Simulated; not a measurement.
The cost of calculations on C2H9Cl2NSi3

C2H9Cl2NSi3 has 17 atoms, and is taken here as neutral and with spin multiplicity 1. A geometry optimisation at the B3LYP/def2-SVP level (177 basis functions) took 6.5 min, on 4 threads of an Intel Xeon Platinum 8259CL (Cascade Lake). Every run below took under ten minutes.

Neighbour distances at the start include: Si–Cl 2.09 Å, Si–Si 2.23 Å, C–N 1.16 Å, C–C 1.46 Å. No bond of normal length joins Si3H6Cl2 and C2H3N, which come within 2.22 Å. Geometry optimisations, computed with an electronic-structure code. Settings: def2-SVP (177 functions). Hardware for each run: 4 threads of an Intel Xeon Platinum 8259CL (Cascade Lake).

Method  Energy (hartree)  Dipole (D)  Wall time
PBE     −1923.66152       4.34        2.0 min
B3LYP   −1924.75889       4.35        6.5 min

No ratio is drawn from the two times, because of possibly different numbers of steps.

The B3LYP run was launched with:
    dft run input.yaml --threads 4 --pin off --max-ram 10240MiB --backend cpu --events-out ev --progress --plain --runs-dir out

Each time is the wall time of a single run on a host shared with other jobs, which makes it rough. The times of the program are those of a development build of December 2026. Unless noted, its times include a search for a lower state from other starts. Results belong to these settings; their convergence is not shown here.
